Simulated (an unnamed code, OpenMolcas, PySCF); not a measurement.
C3H4: results and run times by method

C3H4 has 7 atoms, and is taken here as neutral and with spin multiplicity 1. A run at the CCSDT(Q)/cc-pVTZ level (146 basis functions) took 2.1 min in the unnamed code, on one NVIDIA H100 GPU and 2 threads of an AMD EPYC 7R13 (Zen 3).

Neighbour distances: C–C 1.31 Å, C–H 1.09 Å. Single points, run with the unnamed code.

Method          Basis                    Energy (hartree)  Correlation energy (hartree)  HOMO–LUMO gap (eV)  Wall time  Hardware                                            Notes
PBE             cc-pVTZ (146 functions)  −116.53720        –                             5.78                2.9 s      1 × NVIDIA H100 + 2 threads, AMD EPYC 7R13 (Zen 3)
revPBE          cc-pVTZ (146 functions)  −116.66796        –                             –                   3.9 s      1 × NVIDIA H100 + 2 threads, AMD EPYC 7R13 (Zen 3)
B97M-V          cc-pVTZ (146 functions)  −116.70013        –                             –                   8.0 s      1 × NVIDIA H100 + 2 threads, AMD EPYC 7R13 (Zen 3)
r²SCAN          cc-pVTZ (146 functions)  −116.62262        –                             –                   11 s       1 × NVIDIA H100 + 2 threads, AMD EPYC 7R13 (Zen 3)  also forces
HF              cc-pVTZ (146 functions)  −115.90488        –                             –                   4.1 s      1 thread, AMD EPYC 7R13 (Zen 3)                     unrestricted
B3LYP           cc-pVTZ (146 functions)  −116.70628        –                             –                   3.0 s      1 × NVIDIA H100 + 2 threads, AMD EPYC 7R13 (Zen 3)
HSE06           cc-pVTZ (146 functions)  −116.54021        –                             –                   3.7 s      1 × NVIDIA H100 + 2 threads, AMD EPYC 7R13 (Zen 3)
ωB97X-V         cc-pVTZ (146 functions)  −116.65600        –                             –                   3.4 s      1 × NVIDIA H100 + 2 threads, AMD EPYC 7R13 (Zen 3)
PBE-QIDH        cc-pVTZ (146 functions)  −116.52346        –                             –                   4.2 s      1 × NVIDIA H100 + 2 threads, AMD EPYC 7R13 (Zen 3)  3 frozen orbitals
RPA@PBE         cc-pVTZ (146 functions)  −116.67377        −0.79657                      –                   3.5 s      1 × NVIDIA H100 + 2 threads, AMD EPYC 7R13 (Zen 3)  3 frozen orbitals
SC-NEVPT2(8,8)  cc-pVTZ (146 functions)  −116.37035        –                             –                   9.5 s      1 × NVIDIA H100 + 2 threads, AMD EPYC 7R13 (Zen 3)  frozen core
CCSD(T)         cc-pVTZ (146 functions)  −116.43355        −0.52867                      –                   1.7 s      1 × NVIDIA H100 + 5 threads, AMD EPYC 7R13 (Zen 3)  3 frozen orbitals
CCSD(T)         cc-pVQZ (285 functions)  −116.46672        −0.55436                      –                   7.5 s      1 × NVIDIA H100 + 2 threads, AMD EPYC 7R13 (Zen 3)  3 frozen orbitals
BCCD(T)         cc-pVTZ (146 functions)  −116.43368        −0.52880                      –                   4.8 s      1 × NVIDIA H100 + 2 threads, AMD EPYC 7R13 (Zen 3)  3 frozen orbitals
CCSDT(Q)        cc-pVTZ (146 functions)  −116.43538        −0.53050                      –                   2.1 min    1 × NVIDIA H100 + 2 threads, AMD EPYC 7R13 (Zen 3)  3 frozen orbitals
CCSDTQ          6-31G (35 functions)     −116.12772        −0.30700                      –                   18 s       1 × NVIDIA H100 + 2 threads, AMD EPYC 7R13 (Zen 3)  3 frozen orbitals
full CI         STO-3G (19 functions)    −114.65887        –                             –                   27 s       1 × NVIDIA H100 + 2 threads, AMD EPYC 7R13 (Zen 3)  3 frozen orbitals

No ratio to PBE/cc-pVTZ is drawn for the higher levels, because of different hardware or settings or a GPU on a shared host. CCSDT(Q)/cc-pVTZ lies 1.83 millihartree below CCSD(T)/cc-pVTZ.

Another geometry was used too. Neighbour distances: C–C 1.30 Å, C–H 1.08 Å. Single points, computed with PySCF 2.14.0.

Method   Basis                      Energy (hartree)  Correlation energy (hartree)  HOMO–LUMO gap (eV)  Hardware                   Notes
PBE      def2-TZVP (117 functions)  −116.53904        –                             5.85                1 thread, Arm Neoverse V1
r²SCAN   def2-TZVP (117 functions)  −116.62386        –                             6.33                1 thread, Arm Neoverse V1
HF       def2-SVP (62 functions)    −115.77831        –                             14.84               1 thread, Arm Neoverse V2  also forces
B3LYP    def2-TZVP (117 functions)  −116.70831        –                             7.57                1 thread, Arm Neoverse V1
B2PLYP   def2-TZVP (117 functions)  −116.58681        –                             –                   1 thread, Arm Neoverse V2  3 frozen orbitals
MP2      def2-SVP (62 functions)    −116.16894        −0.39064                      –                   1 thread, Arm Neoverse V2  3 frozen orbitals; also forces
CCSD(T)  def2-TZVP (117 functions)  −116.42481        −0.51660                      –                   1 thread, Arm Neoverse V1  3 frozen orbitals

Neighbour distances at the start: C–C 1.32 Å, C–H 1.10 Å. Geometry optimisations, run with the unnamed code.

Method     Basis                       Energy (hartree)  Wall time  Hardware                                                 Notes
PBE-D4     def2-SVP (62 functions)     −116.41271        2.6 s      2 threads, Arm Neoverse V1
r²SCAN-D4  def2-TZVPP (149 functions)  −116.62616        15 s       4 threads, Intel Xeon at 2.5 GHz (Skylake/Cascade Lake)
PBE0-D4    def2-TZVPP (149 functions)  −116.55363        10 s       4 threads, Intel Xeon Platinum 8259CL (Cascade Lake)
B2PLYP     def2-TZVPP (149 functions)  −116.59138        41 s       4 threads, Intel Xeon at 2.5 GHz (Skylake/Cascade Lake)  3 frozen orbitals

No ratio to PBE-D4/def2-SVP is drawn for r²SCAN-D4/def2-TZVPP, PBE0-D4/def2-TZVPP or B2PLYP/def2-TZVPP, since the runs differ in hardware and settings.

Neighbour distances: C–C 1.30 Å, C–H 1.08 Å. Single points, computed with OpenMolcas 26.06. Settings: def2-TZVP (117 functions). Hardware for each run: 1 thread of an Arm Neoverse V2.

Method   Energy (hartree)  Correlation energy (hartree)  HOMO–LUMO gap (eV)  Notes
PBE      −116.53904        –                             5.85                also forces
r²SCAN   −116.62384        –                             6.33                also forces
HF       −115.90822        –                             14.43               also forces
PBE0     −116.54975        –                             8.05                also forces
B2PLYP   −116.58681        –                             –                   3 frozen orbitals
MP2      −116.37295        −0.46473                      –                   3 frozen orbitals
CCSD(T)  −116.42481        −0.51660                      –                   3 frozen orbitals; Cholesky decomposition

The CCSDT(Q)/cc-pVTZ run was launched with:
    dft run in.yaml --threads 2 --pin off --events-out ev --progress --plain --max-ram 49920MiB --backend cuda --devices 0, --max-vram 37GiB

Each time is the wall time of a single run on a host shared with other jobs, which makes it rough. Other jobs may have used the GPU too. The times of the unnamed code are those of a development build of December 2026. Unless noted, its times include a search for a lower state from other starts. The results hold for the settings shown, and need not be converged.
